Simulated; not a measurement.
Ca31MoF64 at 2 levels of theory: results, times and hardware

The system is a supercell of composition Ca31MoF64 with a charge of +3 per cell. A run at the HSE06 level (96 atoms, 1×1×1 shifted k mesh) took 1.7 min, on one NVIDIA GB200 GPU and 8 threads of an Arm Neoverse V2.

Cell: 96 atoms, edges of 10.843 Å, angles of 90°, 13.28 Å³ per atom. Single point with forces, populations and analysis of states, computed with an electronic-structure code. Settings: plane waves to 420 eV with PAW; a 1×1×1 shifted k mesh; spin-polarised; symmetry off. HSE06 took 1.7 min on one NVIDIA GB200 GPU and 8 threads of an Arm Neoverse V2. Result: gap 2.19 eV, largest force 0.352 eV/Å, net moment 1.00 μB.

Starting cell: 96 atoms, edges of 10.843 Å, angles of 90°, 13.28 Å³ per atom. Its atoms' positions may differ from those above. Relaxation of the atoms, computed with an electronic-structure code. Further output: populations. Settings: plane waves to 420 eV with PAW; a 1×1×1 shifted k mesh; spin-polarised; symmetry off. PBEsol took 11 s on one NVIDIA GB200 GPU and 8 threads of an Arm Neoverse V2. Result: no gap, net moment 1.00 μB.

The HSE06 run was launched with:
    dft run in.yaml --threads 8 --pin off --max-ram 118750MiB --runs-dir r --events-out ev --progress --plain --backend cuda --devices 0, --max-vram 170GiB

Times are wall-clock times, each measured once on a shared host, where other jobs can slow it. Other jobs may have used the GPU too. The program was a development build of December 2026, and later builds may differ in speed. With spin, its times can include a search for a lower state. Gaps lie between the cell's highest filled and lowest empty level on the k mesh. The 1×1×1 mesh is coarse, and a denser one would cost more. The results hold for the settings shown, and need not be converged.
